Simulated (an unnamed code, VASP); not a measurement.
# K2LiBr3: results and run times by method

The system is a crystal of composition K2LiBr3. A relaxation of cell and atoms at the r²SCAN+rVV10 level (6 atoms, 8×8×8 k mesh) took 3.3 min in the unnamed code, on 2 threads of an AMD EPYC 7R13 (Zen 3).

Starting cell: 6 atoms, space group Imm2, edges of 9.636 Å, angles of 152.9°, 39.5° and 151.9°, 31.97 Å³ per atom. Relaxation of cell and atoms, computed with the unnamed code. Settings: plane waves to 500 eV with PAW; an 8×8×8 k mesh; no spin polarisation. r²SCAN+rVV10 took 3.3 min on 2 threads of an AMD EPYC 7R13 (Zen 3). Result: relaxed volume 31.69 Å³/atom, gap 4.89 eV.

The cell is the same as at the start above. Single point with forces, stress and fields on a grid, run with VASP 6.6.1. Settings: plane waves to 750 eV with PAW (Br, K_sv, Li_sv); a 6×6×6 k mesh; no spin polarisation; PBEsol. Result: gap 4.18 eV, pressure 0.0 GPa.

The r²SCAN+rVV10 run was launched with `dft run input.yaml --threads 2 --pin off --max-ram 29491MiB --backend cpu --events-out ev --progress --plain --runs-dir out`.

Times are wall-clock times, each measured once on a host shared with other jobs, which makes it rough. The times of the unnamed code are those of a development build of December 2026. Gaps are read on the k mesh, which can miss the band edges. Results belong to these settings; their convergence is not shown here.
